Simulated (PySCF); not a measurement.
# C6H11NO: results and run times by method

C6H11NO (SMILES CCCCOC1=NC1) has 19 atoms, and is taken here as neutral and with spin multiplicity 1. A TDDFT calculation at the PBE0/def2-SVPD level (251 basis functions) took 35 s in PySCF, on 1 thread of an Intel Xeon 6975P-C (Granite Rapids).

Neighbour distances: C–O 1.29 to 1.44 Å, C–N 1.26 to 1.51 Å, C–C 1.45 to 1.53 Å, C–H 1.08 to 1.10 Å. TDDFT calculation with polarisability, computed with PySCF 2.14.0 (with in-house routines). Settings: def2-SVPD (251 functions); density fitting. PBE0 (6 singlets and 2 triplets) took 35 s on 1 thread of an Intel Xeon 6975P-C (Granite Rapids). Result: lowest singlet excitation 6.34 eV, HOMO–LUMO gap 8.18 eV.

Neighbour distances: C–O 1.29 to 1.44 Å, C–N 1.26 to 1.51 Å, C–C 1.45 to 1.53 Å, C–H 1.08 to 1.10 Å. NMR calculation with field gradients, computed with PySCF 2.14.0 (with in-house routines). Settings: 3-21G (94 functions); density fitting. OLYP took 11 s on 1 thread of an Arm Neoverse V2. Result: mean C shielding 153.2 ppm, mean H shielding 31.02 ppm, HOMO–LUMO gap 5.74 eV.

Each time is the wall time of a single run on a host shared with other jobs, which makes it rough. The results hold for the settings shown, and need not be converged.
